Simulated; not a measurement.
# As2Te3 at 2 levels of theory: results, times and hardware

The system is a crystal of composition As2Te3. A relaxation of cell and atoms at the r²SCAN+rVV10 level (5 atoms, 8×8×8 k mesh) took 4.4 min, on 2 threads of an Intel Xeon at 2.5 GHz (Skylake/Cascade Lake). Every run below took under five minutes.

Starting cell: 5 atoms, space group I4/mmm, edges of 9.463 Å, angles of 157°, 157° and 32.7°, 25.83 Å³ per atom. Relaxation of cell and atoms, computed with an electronic-structure code. Settings: plane waves to 500 eV with PAW; an 8×8×8 k mesh; no spin polarisation. r²SCAN+rVV10 took 4.4 min on 2 threads of an Intel Xeon at 2.5 GHz (Skylake/Cascade Lake). Result: relaxed volume 27.09 Å³/atom, no gap.

Starting cell: 5 atoms, space group I4/mmm, edges of 9.807 Å, angles of 156.2°, 156.2° and 33.9°, 30.65 Å³ per atom. Relaxation of cell and atoms, run with an electronic-structure code. Settings: plane waves to 420 eV with PAW; an 8×8×8 k mesh; no spin polarisation. PBEsol took 3.2 min on 2 threads of an Intel Xeon at 2.5 GHz (Skylake/Cascade Lake). Result: relaxed volume 25.83 Å³/atom, no gap.

The r²SCAN+rVV10 run was launched with `dft run input.yaml --threads 2 --pin off --max-ram 2211MiB --backend cpu --events-out ev --progress --plain --runs-dir out`.

Times are wall-clock times, each measured once on a host shared with other jobs, which makes it rough. The times of the program are those of a development build of December 2026. Results belong to these settings; their convergence is not shown here.
